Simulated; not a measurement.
# The cost of calculations on CHAlGa

CHAlGa has 4 atoms, and is taken here with a charge of +1 and with spin multiplicity 3, which need not be its ground state. A run at the CCSD(T)/cc-pVDZ level (64 basis functions) needed 2.4 s, on 1 thread of an Arm Neoverse V1. Every run below took under a minute.

Neighbour distances: Ga–C 2.00 Å, Al–C 1.96 Å, Ga–H 1.61 Å. Single points, run with an electronic-structure code. Settings: cc-pVDZ (64 functions). Hardware for each run: 1 thread of an Arm Neoverse V1.

| Method | Energy (hartree) | Correlation energy (hartree) | Wall time | Notes |
| --- | --- | --- | --- | --- |
| PBE | −2205.04698 | – | 7.5 s | unrestricted |
| revPBE | −2205.33121 | – | 7.5 s | unrestricted |
| r²SCAN | −2205.45762 | – | 19 s | unrestricted; also forces |
| HF | −2203.21847 | – | 10 s | unrestricted |
| B3LYP | −2205.59520 | – | 6.5 s | unrestricted |
| r²SCANh | −2205.44250 | – | 15 s | unrestricted |
| ωB97M-V | −2205.38536 | – | 26 s | unrestricted; also forces |
| B2PLYP | −2204.94471 | – | 15 s | 20 frozen orbitals; unrestricted |
| MP2 | −2203.37171 | −0.17849 | 21 s | 20 frozen orbitals; restricted open-shell |
| RPA@PBE | −2203.53154 | −0.37393 | 14 s | 20 frozen orbitals; unrestricted |
| CCSD(T) | −2203.42766 | −0.23445 | 2.4 s | 20 frozen orbitals; restricted open-shell; no search from other starts |

No ratio to PBE is drawn for the higher levels, because of different settings or searches for a lower state. ⟨S²⟩ of the unrestricted determinant reaches 2.83, against 2.00 for a pure spin state. The T1 diagnostic reaches 0.092, so coupled cluster is less dependable here than usual.

The CCSD(T) run was launched with `dft run in.yaml --threads 1 --pin off --events-out ev --progress --plain --max-ram 2393MiB`.

Each time is the wall time of a single run on a host shared with other jobs, which makes it rough. The times of the program are those of a development build of December 2026. Unless noted, its times include a search for a lower state from other starts. The results hold for the settings shown, and need not be converged.
